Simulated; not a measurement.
# The cost of calculations on Zn8Ga16CO31

The system is a supercell of composition Zn8Ga16CO31 with a charge of −2 per cell. A run at the HSE06 level (56 atoms, 1×1×1 shifted k mesh) needed 12 s, on one NVIDIA GB200 GPU and 8 threads of an Arm Neoverse V2.

Cell: 56 atoms, edges of 8.340 Å, angles of 90°, 10.36 Å³ per atom. Single points with forces, populations and analysis of states, computed with an electronic-structure code. Settings: a 1×1×1 shifted k mesh; no spin polarisation; symmetry off. Hardware for each run: one NVIDIA GB200 GPU and 8 threads of an Arm Neoverse V2.
- r²SCAN (plane waves to 500 eV with PAW): 3.1 s; gap 2.66 eV, largest force 0.185 eV/Å
- HSE06 (plane waves to 420 eV with PAW): 12 s; gap 3.55 eV, largest force 0.349 eV/Å

No cost ratio is given, since the runs differ in settings.

The HSE06 run was launched with `dft run in.yaml --threads 8 --pin off --max-ram 118750MiB --runs-dir r --events-out ev --progress --plain --backend cuda --devices 0, --max-vram 170GiB`.

Each time is the wall time of a single run on a host shared with other jobs, which makes it rough. Other jobs may have used the GPU too. The program was a development build of December 2026, and later builds may differ in speed. Gaps lie between the cell's highest filled and lowest empty level on the k mesh. The 1×1×1 mesh is coarse, and a denser one would cost more. Results belong to these settings; their convergence is not shown here.
